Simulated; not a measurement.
How long does r²SCAN take for C4H5ClOS?

C4H5ClOS (SMILES CCOC(Cl)=C=S) has 12 atoms, and is taken here as neutral and with spin multiplicity 1. A run at the r²SCAN-D4/def2-SVP level (131 basis functions) needed 1.7 s, on 4 threads of an Arm Neoverse V1. Every run below took under ten seconds.

Neighbour distances include: C–Cl 1.76 Å, C–S 1.56 Å, C–O 1.35 to 1.42 Å, C–C 1.31 to 1.52 Å. Single points, run with an electronic-structure code. Each one ran with 4 threads of an Arm Neoverse V1.

Method     Basis                     Energy (hartree)  Wall time  Notes
r²SCAN-D4  def2-SVP (131 functions)  −1088.34584       1.7 s      no search from other starts
HF         STO-3G (48 functions)     −1074.03519       0.18 s

No cost ratio is given, since the runs differ in settings.

The r²SCAN-D4/def2-SVP run was launched with:
    dft run input.yaml --threads 4 --pin off --max-ram 7830MiB --events-out events.jsonl --progress --plain --runs-dir runs

Each time is the wall time of a single run on a host shared with other jobs, which makes it rough. The times of the program are those of a development build of December 2026. Unless noted, its times include a search for a lower state from other starts. The results hold for the settings shown, and need not be converged.
